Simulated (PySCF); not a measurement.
# C3H8O3S at 4 levels of theory: results, times and hardware

C3H8O3S (SMILES CC(C)S(=O)(=O)O) has 15 atoms, and is taken here as neutral and with spin multiplicity 1. An NMR calculation at the PBE0/pcSseg-2 level (371 basis functions) finished in 80 s in PySCF, on 1 thread of an Arm Neoverse V1. Every run below took under five minutes.

Neighbour distances include: S–O 1.42 to 1.60 Å, C–S 1.78 Å, C–C 1.52 Å, O–H 0.97 Å. NMR calculations, run with PySCF 2.14.0 (with in-house routines). Settings: pcSseg-2 (371 functions); density fitting. Each one ran with 1 thread of an Arm Neoverse V1.

| Method | Mean C shielding (ppm) | Mean H shielding (ppm) | HOMO–LUMO gap (eV) | Wall time | Notes |
| --- | --- | --- | --- | --- | --- |
| KT3 | 150.5 | 29.63 | 6.70 | 1.7 min |  |
| B97-2 | 153.2 | 29.66 | 8.88 | 75 s |  |
| PBE0 | 154.0 | 29.56 | 9.14 | 80 s | also field gradients |
| ωB97X-D | 154.0 | 29.66 | 12.78 | 1.8 min |  |

With matching settings and hardware, ωB97X-D took about 1.1 times as long as KT3. No ratio to KT3 is drawn for PBE0, since the runs differ in settings.

Times are wall-clock times, each measured once on a host shared with other jobs, which makes it rough. The results hold for the settings shown, and need not be converged.
